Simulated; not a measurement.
# Timings for MoCd31S32: PBEsol and HSE06

The system is a supercell of composition MoCd31S32. A run at the HSE06 level (64 atoms, 1×1×1 shifted k mesh) finished in 34 s, on one NVIDIA GB200 GPU and 8 threads of an Arm Neoverse V2. Every run below took under a minute.

Cell: 64 atoms, edges of 11.649 Å, angles of 90°, 24.70 Å³ per atom. Single point with forces, populations and analysis of states, computed with an electronic-structure code. Settings: plane waves to 420 eV with PAW; a 1×1×1 shifted k mesh; no spin polarisation; symmetry off. HSE06 took 34 s on one NVIDIA GB200 GPU and 8 threads of an Arm Neoverse V2. Result: gap 0.95 eV, largest force 0.596 eV/Å.

The forces show that the atoms are well away from equilibrium.

Starting cell: 64 atoms, edges of 11.649 Å, angles of 90°, 24.70 Å³ per atom. Its atoms' positions may differ from those above. Relaxation of the atoms, run with an electronic-structure code. Further output: populations. Settings: plane waves to 420 eV with PAW; a 1×1×1 shifted k mesh; no spin polarisation; symmetry off. PBEsol took 5.4 s on one NVIDIA GB200 GPU and 8 threads of an Arm Neoverse V2. Result: gap 0.07 eV.

The HSE06 run was launched with `dft run in.yaml --threads 8 --pin off --max-ram 118750MiB --runs-dir r --events-out ev --progress --plain --backend cuda --devices 0, --max-vram 170GiB`.

Each time is the wall time of a single run on a host shared with other jobs, which makes it rough. Other jobs may have used the GPU too. The program was a development build of December 2026, and later builds may differ in speed. Gaps lie between the cell's highest filled and lowest empty level on the k mesh. Results belong to these settings; their convergence is not shown here.
